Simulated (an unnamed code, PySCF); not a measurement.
# The cost of calculations on C5H10O2

C5H10O2 (SMILES CCC(C)C(=O)O) has 17 atoms, and is taken here as neutral and with spin multiplicity 1. A run at the CCSD(T)/def2-TZVPP level (357 basis functions) took 18 s in the unnamed code, on one NVIDIA H100 GPU and 2 threads of an AMD EPYC 7R13 (Zen 3).

Neighbour distances: C–O 1.20 to 1.35 Å, C–C 1.51 to 1.53 Å, O–H 0.97 Å, C–H 1.09 Å. Single points, computed with the unnamed code. Hardware for each run: one NVIDIA H100 GPU and 2 threads of an AMD EPYC 7R13 (Zen 3).

| Method | Basis | Energy (hartree) | Correlation energy (hartree) | HOMO–LUMO gap (eV) | Dipole (D) | Wall time | Notes |
| --- | --- | --- | --- | --- | --- | --- | --- |
| BLYP-D4 | def2-TZVPP (357 functions) | −347.06405 | – | 5.40 | – | 2.0 s |  |
| revPBE-D4 | def2-TZVPP (357 functions) | −347.10211 | – | 5.40 | – | 2.1 s |  |
| B97M-V | def2-TZVPP (357 functions) | −347.13151 | – | 6.23 | – | 2.9 s |  |
| r²SCAN-D4 | def2-TZVPP (357 functions) | −346.97911 | – | 5.96 | 1.89 | 2.5 s | also forces |
| HSE06-D4 | def2-TZVPP (357 functions) | −346.76037 | – | 7.37 | – | 3.1 s |  |
| PBE0-D4 | def2-TZVPP (357 functions) | −346.78001 | – | 8.17 | – | 2.2 s |  |
| ωB97X-V | def2-TZVPP (357 functions) | −347.06696 | – | 13.05 | – | 5.5 s |  |
| PBE-QIDH | def2-TZVPP (357 functions) | −346.72240 | – | – | – | 4.7 s | 7 frozen orbitals |
| MP2 | def2-QZVPP (699 functions) | −346.48786 | −1.41479 | – | – | 8.0 s | 7 frozen orbitals |
| RPA@PBE | def2-TZVPP (357 functions) | −347.10760 | −2.12562 | – | – | 3.9 s | 7 frozen orbitals |
| CCSD(T) | def2-TZVPP (357 functions) | −346.48220 | −1.42485 | – | – | 18 s | 7 frozen orbitals |

No ratio to BLYP-D4/def2-TZVPP is drawn for the higher levels, because of different settings or a GPU on a shared host.

Another geometry was used too. Neighbour distances: C–O 1.20 to 1.34 Å, C–C 1.51 to 1.53 Å, O–H 0.97 Å, C–H 1.09 Å. Single points, run with PySCF 2.14.0. Settings: 6-31G* (118 functions). Hardware for each run: 1 thread of an Intel Xeon at 2.7 GHz.

| Method | Energy (hartree) | HOMO–LUMO gap (eV) | Dipole (D) | Notes |
| --- | --- | --- | --- | --- |
| B3LYP | −347.01445 | 7.66 | 1.77 |  |
| B2PLYP | −346.63187 | – | – | 7 frozen orbitals |

The CCSD(T)/def2-TZVPP run was launched with `dft run in.yaml --threads 2 --pin off --events-out ev --progress --plain --max-ram 20480MiB --backend cuda --devices 0, --max-vram 18GiB`.

Each time is the wall time of a single run on a shared host, where other jobs can slow it. Other jobs may have used the GPU too. The times of the unnamed code are those of a development build of December 2026. Unless noted, its times include a search for a lower state from other starts. Results belong to these settings; their convergence is not shown here.
